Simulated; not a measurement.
# The cost of calculations on Hf8N8

The system is a slab of composition Hf8N8. A run at the r²SCAN+rVV10 level (16 atoms, 9×9×1 k mesh) took 26 s, on one NVIDIA H100 GPU and 4 threads of an AMD EPYC 7R13 (Zen 3).

Starting cell: 16 atoms, edges of 3.216, 4.548 and 25.256 Å, angles of 90°. Relaxation of the atoms, run with an electronic-structure code. Further output: fields on a grid. Settings: plane waves to 420 eV with PAW (an earlier set); a 12×10×1 k mesh; no spin polarisation. PBE took 8.2 min on 4 threads of an Intel Xeon 6975P-C (Granite Rapids). Result: no gap.

Another structure of this composition: 16 atoms, edges of 6.220, 6.220 and 24.808 Å, angles of 90°, 90° and 120°. Single point with forces, computed with an electronic-structure code. Settings: plane waves to 500 eV with PAW (an earlier set); a 9×9×1 k mesh; no spin polarisation. r²SCAN+rVV10 took 26 s on one NVIDIA H100 GPU and 4 threads of an AMD EPYC 7R13 (Zen 3). Result: no gap, largest force 4.171 eV/Å.

The forces show that the atoms are well away from equilibrium.

Times are wall-clock times, each measured once on a shared host, where other jobs can slow it. Other jobs may have used the GPU too. The program was a development build of December 2026, and later builds may differ in speed. Results belong to these settings; their convergence is not shown here.
